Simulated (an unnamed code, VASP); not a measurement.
# How long does HSE06 take for Sr5ZrTi4O15?

The system is an interface cell of composition Sr5ZrTi4O15. A run at the HSE06 level (25 atoms, 4×4×1 k mesh) needed 9.4 s in the unnamed code, on one NVIDIA GB200 GPU and 8 threads of an Arm Neoverse V2.

Cell: 25 atoms, edges of 3.891, 3.891 and 19.822 Å, angles of 90°. Single point with forces, populations and analysis of states, computed with the unnamed code. Settings: plane waves to 420 eV with PAW; a 4×4×1 k mesh; no spin polarisation. HSE06 took 9.4 s on one NVIDIA GB200 GPU and 8 threads of an Arm Neoverse V2. Result: gap 3.33 eV, largest force 0.171 eV/Å.

The cell is the same as above. Single point with forces, stress and fields on a grid, computed with VASP 6.6.1. Settings: plane waves to 520 eV with PAW (O, Sr_sv, Ti_sv, Zr_sv); a 5×5×1 k mesh; no spin polarisation. PBEsol result: gap 1.88 eV, largest force 0.029 eV/Å.

The HSE06 run was launched with `dft run in.yaml --threads 8 --pin off --max-ram 118750MiB --runs-dir r --events-out ev --progress --plain --backend cuda --devices 0, --max-vram 170GiB`.

Times are wall-clock times, each measured once on a host shared with other jobs, which makes it rough. Other jobs may have used the GPU too. The unnamed code was a development build of December 2026, and later builds may differ in speed. Gaps lie between the cell's highest filled and lowest empty level on the k mesh. The results hold for the settings shown, and need not be converged.
